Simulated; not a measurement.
# The cost of calculations on AlSi2H5F2

AlSi2H5F2 (SMILES [F][AlH2-][Si+](F)[SiH3]) has 10 atoms, and is taken here as neutral and with spin multiplicity 1. A run at the r²SCAN-D4/def2-SVP level (107 basis functions) finished in 1.5 s, on 1 thread of an AMD EPYC 9R45 (Zen 5). Every run below took under ten seconds.

Neighbour distances include: Si–Si 2.36 Å, Al–Si 2.49 Å, Si–F 1.63 Å, Al–F 1.66 Å. Single points, computed with an electronic-structure code. Hardware for each run: 1 thread of an AMD EPYC 9R45 (Zen 5).
- r²SCAN-D4 (def2-SVP, 107 functions; no search from other starts): 1.5 s; energy −1023.57287 hartree, HOMO–LUMO gap 2.35 eV
- HF (STO-3G, 42 functions): 0.16 s; energy −1009.20181 hartree

No ratio is drawn from the two times, since the runs differ in settings.

The r²SCAN-D4/def2-SVP run was launched with `dft run input.yaml --threads 1 --pin off --max-ram 2610MiB --events-out events.jsonl --progress --plain --runs-dir runs`.

Times are wall-clock times, each measured once on a shared host, where other jobs can slow it. The times of the program are those of a development build of December 2026. Unless noted, its times include a search for a lower state from other starts. The results hold for the settings shown, and need not be converged.
